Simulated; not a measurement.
CH4BrSi2 at 4 levels of theory: results, times and hardware

CH4BrSi2 (SMILES C[SiH]=[Si]Br) has 8 atoms, and is taken here as neutral and with spin multiplicity 2. A run at the CCSD(T)/def2-SVP level (102 basis functions) finished in 21 s, on 2 threads of an Intel Xeon Platinum 8375C (Ice Lake).

Neighbour distances include: Si–Br 2.29 Å, Si–Si 2.31 Å, Si–C 1.88 Å, Si–H 1.50 Å. Single points, computed with an electronic-structure code. Settings: unrestricted. Each run used 2 threads of an Intel Xeon Platinum 8375C (Ice Lake).

Method   Basis                       Energy (hartree)  Correlation energy (hartree)  Dipole (D)  Wall time  Notes
PBE0     def2-TZVPD (216 functions)  −3193.07627       –                             3.40        13 s       also forces
MP2      def2-TZVPP (219 functions)  −3191.14911       −0.65481                      –           20 s       20 frozen orbitals
CCSD(T)  def2-SVP (102 functions)    −3190.53019       −0.60029                      –           21 s       20 frozen orbitals

No ratio to PBE0/def2-TZVPD is drawn for MP2/def2-TZVPP or CCSD(T)/def2-SVP, since the runs differ in settings.

Another geometry was used too. Neighbour distances include: Si–Br 2.38 Å, Si–Si 2.23 Å, Si–C 1.92 Å, Si–H 1.48 Å. Single point, run with an electronic-structure code. Settings: def2-SVP (102 functions); unrestricted; no search from other starts. r²SCAN-D4 took 3.0 s on 2 threads of an Intel Xeon Platinum 8375C (Ice Lake). Result: energy −3193.01659 hartree.

The CCSD(T)/def2-SVP run was launched with:
    dft run input.yaml --threads 2 --pin off --max-ram 4350MiB --events-out events.jsonl --progress --plain --runs-dir runs

Each time is the wall time of a single run on a shared host, where other jobs can slow it. The times of the program are those of a development build of December 2026. Unless noted, its times include a search for a lower state from other starts. The results hold for the settings shown, and need not be converged.
